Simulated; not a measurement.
# What PBE and r²SCAN cost for Mg3Zn

The system is a crystal of composition Mg3Zn. A relaxation of cell and atoms at the r²SCAN level (8 atoms, 8×8×8 k mesh) finished in 1.8 min, on 1 thread of an Arm Neoverse V1. Every run below took under five minutes.

Starting cell: 8 atoms, space group Pm-3n, edges of 5.420 Å, angles of 90°, 19.90 Å³ per atom. Relaxations of cell and atoms, computed with an electronic-structure code. Settings: an 8×8×8 k mesh; no spin polarisation.
- PBE (plane waves to 420 eV with PAW; also fields on a grid): 70 s on 1 thread of an Arm Neoverse V2; relaxed volume 20.53 Å³/atom, no gap
- r²SCAN (plane waves to 500 eV with PAW): 1.8 min on 1 thread of an Arm Neoverse V1; relaxed volume 19.93 Å³/atom, no gap

No cost ratio is given, since the runs differ in hardware and settings.

The r²SCAN run was launched with `dft run input.yaml --threads 1 --pin off --max-ram 3072MiB --backend cpu --events-out ev --progress --plain --runs-dir out`.

Times are wall-clock times, each measured once on a shared host, where other jobs can slow it. The program was a development build of December 2026, and later builds may differ in speed. Results belong to these settings; their convergence is not shown here.
